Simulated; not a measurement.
# The cost of calculations on C2H5AlF2

C2H5AlF2 (SMILES [CH3][Al]([F])[CH2]F) has 10 atoms, and is taken here as neutral and with spin multiplicity 3, which need not be its ground state. A run at the PBE0/def2-TZVPD level (242 basis functions) needed 28 s, on 2 threads of an Intel Xeon at 2.7 GHz.

Neighbour distances: Al–F 1.67 Å, Al–C 1.94 to 1.98 Å, C–F 1.40 Å, C–H 1.10 to 1.11 Å. Single point, run with an electronic-structure code. Settings: def2-TZVPD (242 functions); unrestricted. PBE0 took 28 s on 2 threads of an Intel Xeon at 2.7 GHz. Result: energy −520.93655 hartree.

Another geometry was used too. Neighbour distances: Al–F 1.65 Å, Al–C 1.98 to 2.02 Å, C–F 1.40 Å, C–H 1.09 to 1.10 Å. Single point, computed with an electronic-structure code. Settings: def2-SVP (99 functions); unrestricted; no search from other starts. r²SCAN-D4 took 2.2 s on 2 threads of an Intel Xeon at 2.7 GHz. Result: energy −520.75855 hartree.

The PBE0/def2-TZVPD run was launched with `dft run input.yaml --threads 2 --pin off --max-ram 5220MiB --events-out events.jsonl --progress --plain --runs-dir runs`.

Times are wall-clock times, each measured once on a shared host, where other jobs can slow it. The program was a development build of December 2026, and later builds may differ in speed. Unless noted, its times include a search for a lower state from other starts. Results belong to these settings; their convergence is not shown here.
